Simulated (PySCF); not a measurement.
# The cost of calculations on ZrH2OCl4

ZrH2OCl4 has 8 atoms, and is taken here as neutral and with spin multiplicity 1. A run at the CCSD(T)/def2-SVP level (127 basis functions) needed 4.2 min in PySCF, on 2 threads of an Intel Xeon Platinum 8488C (Sapphire Rapids). Every run below took under five minutes.

Neighbour distances: Zr–Cl 2.33 to 2.36 Å, Zr–O 2.38 Å, O–H 0.96 Å. Single points, computed with PySCF 2.14.0. Settings: density fitting; core potential. Hardware for each run: 2 threads of an Intel Xeon Platinum 8488C (Sapphire Rapids).

| Method | Basis | Energy (hartree) | Correlation energy (hartree) | HOMO–LUMO gap (eV) | Dipole (D) | Wall time | Notes |
| --- | --- | --- | --- | --- | --- | --- | --- |
| PBE-D4 | def2-TZVPP (283 functions) | −1963.92140 | – | 4.53 | 4.40 | 30 s |  |
| SVWN5 | def2-TZVPP (283 functions) | −1958.16499 | – | 4.46 | 4.41 | 22 s |  |
| r²SCAN-D4 | def2-TZVPP (283 functions) | −1964.60829 | – | 4.99 | 4.56 | 43 s |  |
| B3LYP-D4 | def2-TZVPP (283 functions) | −1964.82257 | – | 6.19 | 4.55 | 22 s |  |
| PBE0-D4 | def2-TZVPP (283 functions) | −1964.04112 | – | 6.66 | 4.58 | 21 s |  |
| ωB97M-V | def2-TZVPP (283 functions) | −1964.53486 | – | 10.94 | 4.65 | 99 s |  |
| PBE-QIDH | def2-TZVPP (283 functions) | −1963.63801 | – | – | – | 27 s | 21 frozen orbitals |
| MP2 | def2-TZVPP (283 functions) | −1962.37280 | −1.36358 | – | – | 10 s | 21 frozen orbitals |
| CCSD(T) | def2-SVP (127 functions) | −1961.32774 | −1.04954 | – | – | 4.2 min | 21 frozen orbitals |

At the same numerical settings on the same kind of machine, ωB97M-V/def2-TZVPP took about 3.3 times as long as PBE-D4/def2-TZVPP, PBE-QIDH/def2-TZVPP about as long and MP2/def2-TZVPP about 0.34 times. A ratio under one can come from fewer iterations or a quieter host. No ratio to PBE-D4/def2-TZVPP is drawn for B3LYP-D4/def2-TZVPP, PBE0-D4/def2-TZVPP or CCSD(T)/def2-SVP, because of different settings or possibly different loads on the hosts.

The CCSD(T)/def2-SVP run was launched with `python input.py`.

Each time is the wall time of a single run on a shared host, where other jobs can slow it. Results belong to these settings; their convergence is not shown here.
